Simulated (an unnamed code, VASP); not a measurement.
# How long does G₀W₀@PBE take for Li2IF?

The system is a crystal of composition Li2IF. A run at the G₀W₀@PBE level (4 atoms, 4×4×4 k mesh) needed 8.0 min in the unnamed code, on 2 threads of an Arm Neoverse V1.

Cell: 4 atoms, space group R-3m, edges of 6.125 Å, angles of 35.9°, 17.64 Å³ per atom. Single points, computed with the unnamed code. Settings: no spin polarisation.

| Method | Basis | k mesh | Gap (eV) | Pressure (GPa) | Largest force (eV/Å) | Correlation energy (eV/atom) | Wall time | Hardware | Notes |
| --- | --- | --- | --- | --- | --- | --- | --- | --- | --- |
| PBE | PAW, 420 eV | 8×8×8 | 2.03 | 0.4 | 0.011 | – | 2.9 s | 2 threads, Intel Xeon Platinum 8259CL (Cascade Lake) | also forces, stress and bands on a path |
| r²SCAN | PAW, 500 eV | 6×6×6 | 2.59 | 0.0 | 0.000 | – | 3.4 s | 2 threads, Intel Xeon Platinum 8259CL (Cascade Lake) | also forces and stress |
| HSE06 | PAW, 420 eV | 4×4×4 | 3.02 | −0.1 | 0.027 | – | 32 s | 4 threads, Arm Neoverse V1 | also forces, stress, bands on a path and fields on a grid |
| RPA@PBE | norm-conserving potentials, 1320 eV | 4×4×4 | – | – | – | −6.570 | 10 min | 1 × NVIDIA H100 + 2 threads, AMD EPYC 7R13 (Zen 3) | response to 246 eV, extrapolated |
| G₀W₀@HSE06 | PAW, 420 eV | 4×4×4 | 4.43 | – | – | – | 5.0 min | 2 threads, Arm Neoverse V1 | 265 empty bands; screening to 140 eV; contour deformation |
| G₀W₀@LDA | PAW, 420 eV | 4×4×4 | 3.79 | – | – | – | 2.6 min | 2 threads, Arm Neoverse V1 | 265 empty bands; screening to 140 eV; contour deformation |
| G₀W₀@PBE | PAW, 420 eV | 4×4×4 | 4.04 | – | – | – | 8.0 min | 2 threads, Arm Neoverse V1 | 487 empty bands; screening to 210 eV; contour deformation |

No ratio to PBE is drawn for the higher levels, since the runs differ in hardware or settings. The 4.43 eV of G₀W₀@HSE06 is a quasiparticle gap; its starting point has 3.02 eV.

The cell is the same as above. Single points, computed with VASP 6.6.1. Settings: no spin polarisation.

| Method | Basis | k mesh | Gap (eV) | Largest force (eV/Å) | Notes |
| --- | --- | --- | --- | --- | --- |
| PBE | PAW (F, I, Li_sv), 520 eV | 4×4×4 | 2.02 | 0.011 | also forces and stress |
| r²SCAN | PAW (F, I, Li_sv), 520 eV | 8×8×8 | 2.63 | 0.008 | also forces, stress and fields on a grid |
| HSE06 | PAW (F, I, Li_sv), 520 eV | 4×4×4 | 3.03 | 0.028 | also forces and stress |
| G₀W₀@PBE | PAW (F_GW, I_GW, Li_GW), 500 eV | 4×4×4 | 4.00 | – | 273 bands; screening to 140 eV; PRECFOCK = Fast |

The gap is 1.01 eV wider with HSE06 than with PBE. The 4.00 eV of G₀W₀@PBE is a quasiparticle gap; its starting point has 2.01 eV.

The G₀W₀@PBE (unnamed code) run was launched with `dft run input.yaml --threads 2 --pin off --max-ram 3686MiB --backend cpu --events-out ev --progress --plain --runs-dir out`.

Each time is the wall time of a single run on a shared host, where other jobs can slow it. Other jobs may have used the GPU too. The times of the unnamed code are those of a development build of December 2026. Gaps are read on the k mesh, which can miss the band edges. The results hold for the settings shown, and need not be converged.
